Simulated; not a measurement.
# Be5Se4 at 8 levels of theory: results, times and hardware

Be5Se4 has 9 atoms, and is taken here with a charge of +1 and with spin multiplicity 2. A run at the RPA@PBE/def2-TZVP level (287 basis functions) needed 15 s, on 4 threads of an Intel Xeon 6975P-C (Granite Rapids), building on an earlier run.

Neighbour distances: Be–Se 2.03 to 2.07 Å, Be–Be 2.08 Å. Single points, computed with an electronic-structure code. Settings: unrestricted; no search from other starts. Hardware for each run: 4 threads of an Intel Xeon 6975P-C (Granite Rapids).

| Method | Basis | Energy (hartree) | Correlation energy (hartree) | Wall time | Notes |
| --- | --- | --- | --- | --- | --- |
| PBE-D4 | def2-TZVP (287 functions) | −9678.40423 | – | 7.0 s | started from an earlier run; also forces |
| r²SCAN-D4 | def2-TZVP (287 functions) | −9679.90384 | – | 15 s | started from an earlier run |
| HF | STO-3G (97 functions) | −9566.69623 | – | 3.5 s |  |
| B3LYP-D4 | def2-TZVP (287 functions) | −9680.16850 | – | 15 s | started from an earlier run |
| PBE0-D4 | def2-TZVP (287 functions) | −9678.72962 | – | 17 s | started from an earlier run |
| B2PLYP | def2-TZVP (287 functions) | −9678.41109 | – | 24 s | 36 frozen orbitals; started from an earlier run |
| MP2 | def2-TZVP (287 functions) | −9673.96914 | −1.33460 | 20 s | 36 frozen orbitals; started from an earlier run |
| RPA@PBE | def2-TZVP (287 functions) | −9674.69401 | −2.17130 | 15 s | 36 frozen orbitals; started from an earlier run |

No ratio to PBE-D4/def2-TZVP is drawn for the higher levels, since the runs differ in settings.

The RPA@PBE/def2-TZVP run was launched with `dft run in.yaml --threads 4 --pin off --events-out ev --progress --plain --max-ram 4787MiB`.

Each time is the wall time of a single run on a shared host, where other jobs can slow it. The times of the program are those of a development build of December 2026. Results belong to these settings; their convergence is not shown here.
